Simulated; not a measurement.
# The cost of calculations on Ru16N

The system is a supercell of composition Ru16N. A run at the r²SCAN level (17 atoms, 4×4×2 k mesh) finished in 3.4 s, on one NVIDIA H100 GPU and 2 threads of an AMD EPYC 7R13 (Zen 3).

Cell: 17 atoms, edges of 5.445, 5.445 and 8.574 Å, angles of 90°, 90° and 120°, 12.95 Å³ per atom. Single points with forces, run with an electronic-structure code. Settings: a 4×4×2 k mesh; no spin polarisation. Each run used one NVIDIA H100 GPU and 2 threads of an AMD EPYC 7R13 (Zen 3).

| Method | Basis | Gap (eV) | Largest force (eV/Å) | Wall time |
| --- | --- | --- | --- | --- |
| LDA | PAW (an earlier set), 420 eV | none | 0.076 | 3.3 s |
| PBEsol | PAW (an earlier set), 420 eV | none | 0.045 | 3.9 s |
| r²SCAN | PAW (an earlier set), 500 eV | none | 0.183 | 3.4 s |

No ratio to LDA is drawn for r²SCAN, since the runs differ in settings.

Each time is the wall time of a single run on a shared host, where other jobs can slow it. Other jobs may have used the GPU too. The times of the program are those of a development build of December 2026. The results hold for the settings shown, and need not be converged.
